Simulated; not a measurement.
# How long does r²SCAN take for C4H9BN2?

C4H9BN2 (SMILES C=CBN.CC#N) has 16 atoms, and is taken here as neutral and with spin multiplicity 1. A run at the r²SCAN-D4/def2-SVP level (143 basis functions) finished in 1.7 s, on 4 threads of an Arm Neoverse V1. Every run below took under ten seconds.

Neighbour distances include: C–N 1.14 Å, C–C 1.33 to 1.43 Å, B–N 1.38 Å, B–C 1.56 Å. No bond of normal length joins C2H6BN and C2H3N, which come within 2.53 Å. Single points, computed with an electronic-structure code. Each run used 4 threads of an Arm Neoverse V1.

| Method | Basis | Energy (hartree) | Wall time | Notes |
| --- | --- | --- | --- | --- |
| r²SCAN-D4 | def2-SVP (143 functions) | −291.80154 | 1.7 s | no search from other starts |
| HF | STO-3G (44 functions) | −286.68559 | 0.16 s |  |

No cost ratio is given, since the runs differ in settings.

The r²SCAN-D4/def2-SVP run was launched with `dft run input.yaml --threads 4 --pin off --max-ram 7830MiB --events-out events.jsonl --progress --plain --runs-dir runs`.

Times are wall-clock times, each measured once on a host shared with other jobs, which makes it rough. The program was a development build of December 2026, and later builds may differ in speed. Unless noted, its times include a search for a lower state from other starts. Results belong to these settings; their convergence is not shown here.
